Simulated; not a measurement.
# What r²SCAN and CCSD(T) cost for C2H10ClNSi2

C2H10ClNSi2 (SMILES CN(C)[SiH]([SiH3])Cl) has 16 atoms, and is taken here as neutral and with spin multiplicity 1. A run at the CCSD(T)/def2-SVP level (146 basis functions) took 25 s, on 4 threads of an Arm Neoverse V1. Every run below took under a minute.

Neighbour distances include: Si–Cl 2.12 Å, Si–Si 2.35 Å, Si–N 1.74 Å, C–N 1.45 Å. Single points, computed with an electronic-structure code. Each one ran with 4 threads of an Arm Neoverse V1.
- MP2 (def2-TZVPP, 359 functions; 18 frozen orbitals): 10 s; energy −1174.52331 hartree, correlation energy −1.00434 hartree
- CCSD(T) (def2-SVP, 146 functions; 18 frozen orbitals): 25 s; energy −1173.90376 hartree, correlation energy −0.89911 hartree

No ratio is drawn from the two times, since the runs differ in settings.

Another geometry was used too. Neighbour distances include: Si–Cl 2.04 Å, Si–Si 2.31 Å, Si–N 1.72 Å, C–N 1.44 Å. Single point, run with an electronic-structure code. Settings: def2-SVP (146 functions); no search from other starts. r²SCAN-D4 took 2.3 s on 4 threads of an Arm Neoverse V1. Result: energy −1175.62605 hartree.

The CCSD(T)/def2-SVP run was launched with `dft run input.yaml --threads 4 --pin off --max-ram 7830MiB --events-out events.jsonl --progress --plain --runs-dir runs`.

Each time is the wall time of a single run on a shared host, where other jobs can slow it. The times of the program are those of a development build of December 2026. Unless noted, its times include a search for a lower state from other starts. Results belong to these settings; their convergence is not shown here.
